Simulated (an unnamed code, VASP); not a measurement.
How long does r²SCAN take for NbZn2P3?

The system is a crystal of composition NbZn2P3. A relaxation of cell and atoms at the r²SCAN+rVV10 level (6 atoms, 12×12×4 k mesh) finished in 3.6 min in the unnamed code, on 2 threads of an Arm Neoverse V2.

Starting cell: 6 atoms, space group P3m1, edges of 3.841, 3.841 and 9.531 Å, angles of 90°, 90° and 120°, 20.29 Å³ per atom. Relaxation of cell and atoms, computed with the unnamed code. Settings: plane waves to 500 eV with PAW; a 12×12×4 k mesh; no spin polarisation. r²SCAN+rVV10 took 3.6 min on 2 threads of an Arm Neoverse V2. Result: relaxed volume 20.70 Å³/atom, no gap.

The cell is the same as at the start above. Single point with forces and stress, computed with VASP 6.6.1. Settings: plane waves to 500 eV with PAW (Nb_sv, P, Zn); a 6×6×2 k mesh; no spin polarisation; PBEsol. Result: no gap, pressure 0.1 GPa, largest force 0.016 eV/Å.

The r²SCAN+rVV10 run was launched with:
    dft run input.yaml --threads 2 --pin off --max-ram 2211MiB --backend cpu --events-out ev --progress --plain --runs-dir out

Each time is the wall time of a single run on a host shared with other jobs, which makes it rough. The times of the unnamed code are those of a development build of December 2026. The results hold for the settings shown, and need not be converged.
